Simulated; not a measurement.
The cost of calculations on C2H11BN2Si

C2H11BN2Si (SMILES CNB([SiH3])NC) has 17 atoms, and is taken here as neutral and with spin multiplicity 1. A run at the r²SCAN-D4/def2-SVP level (143 basis functions) needed 0.76 s, on 4 threads of an Intel Xeon 6975P-C (Granite Rapids).

Neighbour distances include: B–Si 1.96 Å, C–N 1.44 to 1.45 Å, B–N 1.40 to 1.41 Å, Si–H 1.48 Å. Single points, computed with an electronic-structure code. Each one ran with 4 threads of an Intel Xeon 6975P-C (Granite Rapids).

Method     Basis                     Energy (hartree)  Wall time  Notes
r²SCAN-D4  def2-SVP (143 functions)  −506.32545        0.76 s     no search from other starts
HF         STO-3G (45 functions)     −498.75715        0.12 s

No ratio is drawn from the two times, since the runs differ in settings.

The r²SCAN-D4/def2-SVP run was launched with:
    dft run input.yaml --threads 4 --pin off --max-ram 7830MiB --events-out events.jsonl --progress --plain --runs-dir runs

Each time is the wall time of a single run on a shared host, where other jobs can slow it. The times of the program are those of a development build of December 2026. Unless noted, its times include a search for a lower state from other starts. Results belong to these settings; their convergence is not shown here.
